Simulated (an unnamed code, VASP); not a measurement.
# Cs2Pt at 2 levels of theory: results, times and hardware

The system is a crystal of composition Cs2Pt. A relaxation of cell and atoms at the r²SCAN+rVV10 level (9 atoms, 4×4×4 k mesh) finished in 3.8 min in the unnamed code, on 4 threads of an Arm Neoverse V1.

Starting cell: 9 atoms, space group P-62m, edges of 5.103, 8.673 and 8.673 Å, angles of 60°, 90° and 90°, 36.94 Å³ per atom. Relaxation of cell and atoms, computed with the unnamed code. Settings: plane waves to 500 eV with PAW; a 4×4×4 k mesh; no spin polarisation. r²SCAN+rVV10 took 3.8 min on 4 threads of an Arm Neoverse V1. Result: relaxed volume 37.94 Å³/atom, gap 1.74 eV.

The cell is the same as at the start above. Single point with forces and stress, computed with VASP 6.6.1. Settings: plane waves to 500 eV with PAW (Cs_sv, Pt); a 4×4×4 k mesh; no spin polarisation; PBEsol with 1 MPI rank on an AMD EPYC (Zen 5). Result: gap 1.52 eV, pressure 0.2 GPa, largest force 0.014 eV/Å.

The r²SCAN+rVV10 run was launched with `dft run input.yaml --threads 4 --pin off --max-ram 4608MiB --backend cpu --events-out ev --progress --plain --runs-dir out`.

Times are wall-clock times, each measured once on a host shared with other jobs, which makes it rough. The times of the unnamed code are those of a development build of December 2026. Gaps are read on the k mesh, which can miss the band edges. Results belong to these settings; their convergence is not shown here.
